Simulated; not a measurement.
# What HF and r²SCAN cost for GaAlSnH3

GaAlSnH3 has 6 atoms, and is taken here as neutral and with spin multiplicity 2. A run at the r²SCAN-D4/def2-SVP level (91 basis functions) took 2.1 s, on 2 threads of an Intel Xeon 6975P-C (Granite Rapids). Every run below took under a minute.

Neighbour distances: Al–Sn 2.52 Å, Ga–Al 2.73 Å, Al–H 1.67 Å. No bond of normal length joins GaAlSnH2 and H, which come within 2.21 Å. Single points, computed with an electronic-structure code. Settings: unrestricted. Each run used 2 threads of an Intel Xeon 6975P-C (Granite Rapids).

| Method | Basis | Energy (hartree) | Wall time | Notes |
| --- | --- | --- | --- | --- |
| r²SCAN-D4 | def2-SVP (91 functions) | −2383.04185 | 2.1 s | no search from other starts; core potential |
| HF | STO-3G (57 functions) | −8104.82132 | 23 s |  |

No cost ratio is given, since the runs differ in settings. ⟨S²⟩ of the unrestricted determinant reaches 2.20, against 0.75 for a pure spin state.

The r²SCAN-D4/def2-SVP run was launched with `dft run input.yaml --threads 2 --pin off --max-ram 4350MiB --events-out events.jsonl --progress --plain --runs-dir runs`.

Times are wall-clock times, each measured once on a shared host, where other jobs can slow it. The times of the program are those of a development build of December 2026. Unless noted, its times include a search for a lower state from other starts. The results hold for the settings shown, and need not be converged.
